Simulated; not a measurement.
# LiBi: results and run times by method

The system is a crystal of composition LiBi. A relaxation of cell and atoms at the r²SCAN level (4 atoms, 6×6×6 k mesh) took 31 s, on 1 thread of an Arm Neoverse V1. Every run below took under a minute.

Starting cell: 4 atoms, space group Fd-3m, edges of 4.900 Å, angles of 60°, 20.80 Å³ per atom. Relaxation of cell and atoms, run with an electronic-structure code. Settings: plane waves to 500 eV with PAW; a 6×6×6 k mesh; no spin polarisation. r²SCAN took 31 s on 1 thread of an Arm Neoverse V1. Result: relaxed volume 26.85 Å³/atom, no gap.

Starting cell: 4 atoms, space group Fd-3m, edges of 4.863 Å, angles of 60°, 20.33 Å³ per atom. Relaxation of cell and atoms, computed with an electronic-structure code. Settings: plane waves to 420 eV with PAW; a 6×6×6 k mesh; no spin polarisation. PBEsol took 3.2 s on 1 thread of an AMD EPYC 9R45 (Zen 5). Result: relaxed volume 25.76 Å³/atom, no gap.

The r²SCAN run was launched with `dft run input.yaml --threads 1 --pin off --max-ram 2560MiB --backend cpu --events-out ev --progress --plain --runs-dir out`.

Each time is the wall time of a single run on a host shared with other jobs, which makes it rough. The program was a development build of December 2026, and later builds may differ in speed. Results belong to these settings; their convergence is not shown here.
